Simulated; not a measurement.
# What r²SCAN and CCSD(T) cost for CH3BBrClSi

CH3BBrClSi (SMILES B=C[SiH](Cl)Br) has 8 atoms, and is taken here as neutral and with spin multiplicity 1. A run at the CCSD(T)/def2-SVP level (111 basis functions) needed 12 s, on 2 threads of an Arm Neoverse V2. Every run below took under a minute.

Neighbour distances include: Si–Br 2.26 Å, Si–Cl 2.08 Å, Si–C 1.82 Å, B–C 1.38 Å. Single points, computed with an electronic-structure code. Each run used 2 threads of an Arm Neoverse V2.

| Method | Basis | Energy (hartree) | Correlation energy (hartree) | HOMO–LUMO gap (eV) | Dipole (D) | Wall time | Notes |
| --- | --- | --- | --- | --- | --- | --- | --- |
| PBE0 | def2-TZVPD (247 functions) | −3388.05237 | – | 5.66 | 2.46 | 12 s | also forces |
| MP2 | def2-TZVPP (236 functions) | −3386.08440 | −0.82830 | – | – | 6.6 s | 21 frozen orbitals |
| CCSD(T) | def2-SVP (111 functions) | −3385.32412 | −0.72027 | – | – | 12 s | 21 frozen orbitals |

No ratio to PBE0/def2-TZVPD is drawn for MP2/def2-TZVPP or CCSD(T)/def2-SVP, since the runs differ in settings.

Another geometry was used too. Neighbour distances include: Si–Br 2.23 Å, Si–Cl 2.03 Å, Si–C 1.87 Å, B–C 1.38 Å. Single point, run with an electronic-structure code. Settings: def2-SVP (111 functions); no search from other starts. r²SCAN-D4 took 2.0 s on 2 threads of an Arm Neoverse V2. Result: energy −3387.95497 hartree.

The CCSD(T)/def2-SVP run was launched with `dft run input.yaml --threads 2 --pin off --max-ram 4350MiB --events-out events.jsonl --progress --plain --runs-dir runs`.

Each time is the wall time of a single run on a shared host, where other jobs can slow it. The times of the program are those of a development build of December 2026. Unless noted, its times include a search for a lower state from other starts. Results belong to these settings; their convergence is not shown here.
